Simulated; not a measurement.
How long does HSE06 take for TaAl47N48?

The system is a supercell of composition TaAl47N48. A run at the HSE06 level (96 atoms, 1×1×1 shifted k mesh) needed 27 s, on one NVIDIA GB200 GPU and 8 threads of an Arm Neoverse V2.

Cell: 96 atoms, edges of 9.341, 10.787 and 9.967 Å, angles of 90°, 10.46 Å³ per atom. Single point with forces, populations and analysis of states, computed with an electronic-structure code. Settings: plane waves to 420 eV with PAW; a 1×1×1 shifted k mesh; spin-polarised; symmetry off. HSE06 took 27 s on one NVIDIA GB200 GPU and 8 threads of an Arm Neoverse V2. Result: gap 2.04 eV, largest force 0.419 eV/Å, net moment 2.00 μB.

Starting cell: 96 atoms, edges of 9.341, 10.787 and 9.967 Å, angles of 90°, 10.46 Å³ per atom. Its atoms' positions may differ from those above. Relaxation of the atoms, run with an electronic-structure code. Further output: populations. Settings: plane waves to 420 eV with PAW; a 1×1×1 shifted k mesh; no spin polarisation; symmetry off. PBEsol took 11 s on one NVIDIA GB200 GPU and 8 threads of an Arm Neoverse V2. Result: gap 0.28 eV.

The HSE06 run was launched with:
    dft run in.yaml --threads 8 --pin off --max-ram 118750MiB --runs-dir r --events-out ev --progress --plain --backend cuda --devices 0, --max-vram 170GiB

Times are wall-clock times, each measured once on a shared host, where other jobs can slow it. Other jobs may have used the GPU too. The times of the program are those of a development build of December 2026. With spin, its times can include a search for a lower state. Gaps lie between the cell's highest filled and lowest empty level on the k mesh. The results hold for the settings shown, and need not be converged.
